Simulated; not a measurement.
# What r²SCAN and CCSD(T) cost for C2H9O2PSi

C2H9O2PSi (SMILES CCO[SiH](O)P) has 15 atoms, and is taken here as neutral and with spin multiplicity 1. A run at the CCSD(T)/def2-SVP level (137 basis functions) finished in 63 s, on 2 threads of an Arm Neoverse N1. Every run below took under five minutes.

Neighbour distances include: Si–P 2.27 Å, Si–O 1.68 Å, C–O 1.43 Å, C–C 1.52 Å. Single points, run with an electronic-structure code. Each run used 2 threads of an Arm Neoverse N1.

| Method | Basis | Energy (hartree) | Correlation energy (hartree) | Wall time | Notes |
| --- | --- | --- | --- | --- | --- |
| MP2 | def2-TZVPP (334 functions) | −861.69719 | −1.10909 | 26 s | 14 frozen orbitals |
| CCSD(T) | def2-SVP (137 functions) | −861.05438 | −0.97229 | 63 s | 14 frozen orbitals |

No ratio is drawn from the two times, since the runs differ in settings.

Another geometry was used too. Neighbour distances include: Si–P 2.24 Å, Si–O 1.62 Å, C–O 1.40 Å, C–C 1.52 Å. Single point, run with an electronic-structure code. Settings: def2-SVP (137 functions); no search from other starts. r²SCAN-D4 took 5.4 s on 2 threads of an Arm Neoverse N1. Result: energy −862.44754 hartree.

The CCSD(T)/def2-SVP run was launched with `dft run input.yaml --threads 2 --pin off --max-ram 5220MiB --events-out events.jsonl --progress --plain --runs-dir runs`.

Times are wall-clock times, each measured once on a host shared with other jobs, which makes it rough. The times of the program are those of a development build of December 2026. Unless noted, its times include a search for a lower state from other starts. Results belong to these settings; their convergence is not shown here.
